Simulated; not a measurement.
# CH5AlB: results and run times by method

CH5AlB has 8 atoms, and is taken here as neutral and with spin multiplicity 2. A run at the CCSD(T)/def2-TZVPP level (174 basis functions) needed 70 s, on 2 threads of an Arm Neoverse V2. Every run below took under five minutes.

Neighbour distances include: Al–C 1.96 Å, Al–B 2.04 Å, Al–H 1.59 Å, C–H 1.09 Å. Single points, run with an electronic-structure code. Settings: def2-TZVPP (174 functions); unrestricted. Each one ran with 2 threads of an Arm Neoverse V2.

| Method | Energy (hartree) | Correlation energy (hartree) | Wall time | Notes |
| --- | --- | --- | --- | --- |
| PBE-D4 | −308.07257 | – | 4.0 s |  |
| r²SCAN-D4 | −308.24419 | – | 11 s |  |
| B3LYP-D4 | −308.35868 | – | 4.7 s |  |
| PBE0-D4 | −308.11358 | – | 4.5 s |  |
| ωB97M-V | −308.24912 | – | 30 s |  |
| CCSD(T) | −307.71482 | −0.38831 | 70 s | 7 frozen orbitals |

No ratio to PBE-D4 is drawn for the higher levels, because of different settings or searches for a lower state.

The CCSD(T) run was launched with `dft run in.yaml --threads 2 --pin off --events-out ev --progress --plain --max-ram 4352MiB`.

Times are wall-clock times, each measured once on a shared host, where other jobs can slow it. The times of the program are those of a development build of December 2026. Unless noted, its times include a search for a lower state from other starts. The results hold for the settings shown, and need not be converged.
